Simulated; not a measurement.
# C7H17GeN: results and run times by method

C7H17GeN has 26 atoms, and is taken here with a charge of −1 and with spin multiplicity 2. A run at the B3LYP-D4/def2-TZVP level (398 basis functions) needed 58 s, on 4 threads of an Arm Neoverse V1, building on an earlier run. Every run below took under five minutes.

Neighbour distances include: Ge–N 1.85 Å, Ge–C 1.95 to 1.96 Å, C–N 1.45 Å, C–C 1.54 to 1.55 Å. Single points, run with an electronic-structure code. Settings: def2-TZVP (398 functions); unrestricted; no search from other starts. Hardware for each run: 4 threads of an Arm Neoverse V1.

| Method | Energy (hartree) | Wall time | Notes |
| --- | --- | --- | --- |
| PBE-D4 | −2408.06736 | 21 s | started from an earlier run |
| B3LYP-D4 | −2408.91483 | 58 s | started from an earlier run |
| PBE0-D4 | −2408.16566 | 61 s |  |

No ratio to PBE-D4 is drawn for B3LYP-D4 or PBE0-D4, because of different settings or a start from an earlier run. The highest filled level lies above zero in at least one run, where the extra charge is then held only by the finite basis.

The B3LYP-D4 run was launched with `dft run in.yaml --threads 4 --pin off --events-out ev --progress --plain --max-ram 6963MiB`.

Times are wall-clock times, each measured once on a host shared with other jobs, which makes it rough. The times of the program are those of a development build of December 2026. Results belong to these settings; their convergence is not shown here.
